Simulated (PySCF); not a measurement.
# How long does PBE0 take for C6H9O3?

C6H9O3 (SMILES CC(C)OC=CC(=O)[O-]) has 18 atoms, and is taken here with a charge of −1 and with spin multiplicity 1. A TDDFT calculation at the PBE0/def2-SVPD level (261 basis functions) took 1.8 min in PySCF, on 1 thread of an Arm Neoverse N1. Every run below took under five minutes.

Neighbour distances: C–O 1.24 to 1.42 Å, C–C 1.32 to 1.56 Å, C–H 1.08 to 1.10 Å. TDDFT calculations with polarisability and fields on a grid, run with PySCF 2.14.0 (with in-house routines). Settings: density fitting. Each one ran with 1 thread of an Arm Neoverse N1.

| Method | Basis | Lowest singlet excitation (eV) | HOMO–LUMO gap (eV) | Wall time | Notes |
| --- | --- | --- | --- | --- | --- |
| BLYP | 3-21G (99 functions) | 4.57 | 4.08 | 34 s | 1 singlet |
| PBE0 | def2-SVPD (261 functions) | 4.61 | 5.39 | 1.8 min | 6 singlets and 2 triplets |

No ratio is drawn from the two times, since the runs differ in settings.

Each time is the wall time of a single run on a host shared with other jobs, which makes it rough. Results belong to these settings; their convergence is not shown here.
